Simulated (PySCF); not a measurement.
# C5H6O2: results and run times by method

C5H6O2 (SMILES O=COC1C2CC21) has 13 atoms, and is taken here as neutral and with spin multiplicity 1. An NMR calculation at the PBE0/pcSseg-1 level (149 basis functions) took 12 s in PySCF, on 1 thread of an Intel Xeon 6975P-C (Granite Rapids). Every run below took under a minute.

Neighbour distances: C–O 1.20 to 1.42 Å, C–C 1.49 to 1.50 Å, C–H 1.07 to 1.10 Å. NMR calculations, computed with PySCF 2.14.0 (with in-house routines). Settings: pcSseg-1 (149 functions); density fitting. Each run used 1 thread of an Intel Xeon 6975P-C (Granite Rapids).
- BHandHLYP: 11 s; mean C shielding 138.2 ppm, mean H shielding 29.02 ppm, HOMO–LUMO gap 10.10 eV
- PBE0 (also field gradients): 12 s; mean C shielding 137.8 ppm, mean H shielding 28.84 ppm, HOMO–LUMO gap 7.72 eV

No cost ratio is given, since the runs differ in settings.

Each time is the wall time of a single run on a host shared with other jobs, which makes it rough. Results belong to these settings; their convergence is not shown here.
